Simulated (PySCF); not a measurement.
# C5H12GeO2 at 2 levels of theory: results, times and hardware

C5H12GeO2 (SMILES CC[O][GeH2][O]C1CC1) has 20 atoms, and is taken here as neutral and with spin multiplicity 1. An NMR calculation at the PBE0/pcSseg-1 level (220 basis functions) took 83 s in PySCF, on 1 thread of an Arm Neoverse N1.

Neighbour distances include: Ge–O 1.76 to 1.79 Å, C–O 1.39 to 1.41 Å, C–C 1.49 to 1.51 Å, Ge–H 1.53 to 1.54 Å. NMR calculations, run with PySCF 2.14.0 (with in-house routines). Settings: pcSseg-1 (220 functions); density fitting. Each one ran with 1 thread of an Arm Neoverse N1.
- KT3: 91 s; mean C shielding 151.8 ppm, mean H shielding 29.06 ppm, HOMO–LUMO gap 6.06 eV
- PBE0 (also field gradients): 83 s; mean C shielding 154.5 ppm, mean H shielding 29.02 ppm, HOMO–LUMO gap 8.26 eV

No cost ratio is given, since the runs differ in settings.

Each time is the wall time of a single run on a host shared with other jobs, which makes it rough. The results hold for the settings shown, and need not be converged.
